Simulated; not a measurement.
# How long does B3LYP take for HfTe2?

HfTe2 has 3 atoms, and is taken here with a charge of +1 and with spin multiplicity 4, which need not be its ground state. A geometry optimisation at the B3LYP-D4/def2-TZVP level (140 basis functions) needed 14 s, on 4 threads of an Arm Neoverse V2. Every run below took under a minute.

Neighbour distances at the start: Hf–Te 2.57 Å. Geometry optimisation, run with an electronic-structure code. Settings: def2-TZVP (140 functions); unrestricted; no search from other starts; core potential. B3LYP-D4 took 14 s on 4 threads of an Arm Neoverse V2. Result: energy −584.00419 hartree.

The geometry is the same as at the start above. Single point, run with an electronic-structure code. Settings: def2-mTZVP (108 functions); unrestricted; no search from other starts; core potential. B3LYP5 took 3.6 s on 4 threads of an Arm Neoverse V2. Result: energy −583.74917 hartree.

The B3LYP-D4/def2-TZVP run was launched with `dft run in.yaml --threads 4 --pin off --events-out ev --progress --plain --max-ram 3916MiB`.

Each time is the wall time of a single run on a host shared with other jobs, which makes it rough. The times of the program are those of a development build of December 2026. The results hold for the settings shown, and need not be converged.
